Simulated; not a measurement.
# How long does PBE0 take for C2H3FGe2?

C2H3FGe2 (SMILES [CH2]1[CH]2[Ge-]3[F+][Ge]123) has 8 atoms, and is taken here as neutral and with spin multiplicity 3, which need not be its ground state. A run at the PBE0/def2-TZVPD level (249 basis functions) took 2.3 min, on 2 threads of an AMD EPYC (Zen 3).

Neighbour distances include: Ge–Ge 2.64 Å, Ge–F 2.00 to 2.04 Å, Ge–C 1.92 to 2.23 Å, C–C 1.44 Å. Single point, run with an electronic-structure code. Settings: def2-TZVPD (249 functions); unrestricted. PBE0 took 2.3 min on 2 threads of an AMD EPYC (Zen 3). Result: energy −4331.13198 hartree.

Another geometry was used too. Neighbour distances include: Ge–Ge 2.66 Å, Ge–F 2.10 to 2.17 Å, Ge–C 1.92 to 2.21 Å, C–C 1.46 Å. Single point, run with an electronic-structure code. Settings: def2-SVP (121 functions); unrestricted; no search from other starts. r²SCAN-D4 took 22 s on 2 threads of an AMD EPYC (Zen 3). Result: energy −4331.00921 hartree.

The PBE0/def2-TZVPD run was launched with `dft run input.yaml --threads 2 --pin off --max-ram 4350MiB --events-out events.jsonl --progress --plain --runs-dir runs`.

Times are wall-clock times, each measured once on a shared host, where other jobs can slow it. The program was a development build of December 2026, and later builds may differ in speed. Unless noted, its times include a search for a lower state from other starts. The results hold for the settings shown, and need not be converged.
